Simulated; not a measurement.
How long does HSE06 take for MoAs2?

The system is a crystal of composition MoAs2. A run at the HSE06 level (6 atoms, 4×4×4 k mesh) finished in 2.2 min, on 2 threads of an Intel Xeon Platinum 8488C (Sapphire Rapids).

Starting cell: 6 atoms, space group C2/m, edges of 4.830, 4.830 and 7.749 Å, angles of 117.4°, 117.4° and 40.3°, 16.97 Å³ per atom. Relaxations of cell and atoms, computed with an electronic-structure code. Settings: a 12×12×6 k mesh; no spin polarisation.

Method  Basis        Relaxed volume (Å³/atom)  Gap (eV)  Wall time  Hardware
PBE     PAW, 420 eV  17.19                     none      3.4 min    2 threads, Arm Neoverse V2
r²SCAN  PAW, 500 eV  16.96                     none      2.6 min    4 threads, Arm Neoverse V1

No ratio is drawn from the two times, since the runs differ in hardware and settings.

Another cell: 6 atoms, space group C2, edges of 3.314, 4.846 and 6.998 Å, angles of 100.5°, 76.3° and 110°, 17.00 Å³ per atom. Single points with forces and stress, run with an electronic-structure code. Settings: plane waves to 420 eV with PAW; no spin polarisation.

Method  k mesh  Gap (eV)  Pressure (GPa)  Largest force (eV/Å)  Wall time  Hardware                                                Notes
PBE     6×6×6   none      1.6             0.526                 27 s       1 thread, Arm Neoverse V2
HSE06   4×4×4   none      −4.6            0.533                 2.2 min    2 threads, Intel Xeon Platinum 8488C (Sapphire Rapids)  also DOS, Bader charges, populations and fields on a grid

No ratio is drawn from the two times, since the runs differ in hardware and settings. The forces show that the atoms are well away from equilibrium.

The HSE06 run was launched with:
    dft run input.yaml --threads 2 --pin off --max-ram 5120MiB --backend cpu --events-out ev --progress --plain --runs-dir out

Each time is the wall time of a single run on a shared host, where other jobs can slow it. The program was a development build of December 2026, and later builds may differ in speed. The 4×4×4 mesh is coarse, and a denser one would cost more. Results belong to these settings; their convergence is not shown here.
